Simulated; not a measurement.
The cost of calculations on SiN3H6Cl

SiN3H6Cl (SMILES N[Si](N)(N)Cl) has 11 atoms, and is taken here as neutral and with spin multiplicity 1. A run at the CCSD(T)/def2-TZVPP level (261 basis functions) took 2.3 min, on 4 threads of an Arm Neoverse V2.

Neighbour distances: Si–Cl 2.09 Å, Si–N 1.70 Å, N–H 1.01 Å. Single points, computed with an electronic-structure code. Each run used 4 threads of an Arm Neoverse V2.

Method      Basis                       Energy (hartree)  Correlation energy (hartree)  HOMO–LUMO gap (eV)  Dipole (D)  Wall time  Notes
BLYP-D4     def2-TZVPP (261 functions)  −917.78175        –                             5.83                –           1.8 s
revPBE-D4   def2-TZVPP (261 functions)  −917.65072        –                             6.00                –           1.8 s
B97M-V      def2-TZVPP (261 functions)  −917.60954        –                             6.58                –           6.5 s
r²SCAN-D4   def2-TZVPP (261 functions)  −917.68624        –                             7.02                1.48        4.2 s      also forces
HSE06-D4    def2-TZVPP (261 functions)  −917.35007        –                             7.49                –           2.8 s
PBE0-D4     def2-TZVPP (261 functions)  −917.37344        –                             8.26                –           2.5 s
r²SCAN0-D4  def2-TZVPP (261 functions)  −917.65998        –                             8.96                –           4.6 s
PBE-QIDH    def2-TZVPP (261 functions)  −917.18080        –                             –                   –           4.6 s      13 frozen orbitals
MP2         def2-QZVPP (491 functions)  −916.60737        −1.02742                      –                   –           18 s       13 frozen orbitals
RPA@PBE     def2-TZVPP (261 functions)  −917.01817        −1.52408                      –                   –           5.0 s      13 frozen orbitals
CCSD(T)     def2-TZVPP (261 functions)  −916.57959        −1.03051                      –                   –           2.3 min    13 frozen orbitals

With matching settings and hardware, PBE-QIDH/def2-TZVPP took about 2.5 times as long as BLYP-D4/def2-TZVPP, RPA@PBE/def2-TZVPP about 2.8 times and CCSD(T)/def2-TZVPP about 77 times. No ratio to BLYP-D4/def2-TZVPP is drawn for r²SCAN-D4/def2-TZVPP or MP2/def2-QZVPP, since the runs differ in settings.

Neighbour distances at the start: Si–Cl 2.13 Å, Si–N 1.82 Å, N–H 1.06 Å. Geometry optimisations, computed with an electronic-structure code. Settings: STO-3G (39 functions).

Method   Energy (hartree)  Dipole (D)  Wall time  Hardware
PBE-D4   −906.53932        0.18        46 s       1 thread, Arm Neoverse V1
r²SCAN   −907.00326        0.30        77 s       1 thread, Arm Neoverse V2
PBE0-D4  −906.69184        0.60        75 s       1 thread, Arm Neoverse V1

No ratio to PBE-D4 is drawn for r²SCAN or PBE0-D4, because of different hardware or possibly different numbers of steps.

The CCSD(T)/def2-TZVPP run was launched with:
    dft run in.yaml --threads 4 --pin off --events-out ev --progress --plain --max-ram 10444MiB

Times are wall-clock times, each measured once on a shared host, where other jobs can slow it. The program was a development build of December 2026, and later builds may differ in speed. Unless noted, its times include a search for a lower state from other starts. The results hold for the settings shown, and need not be converged.
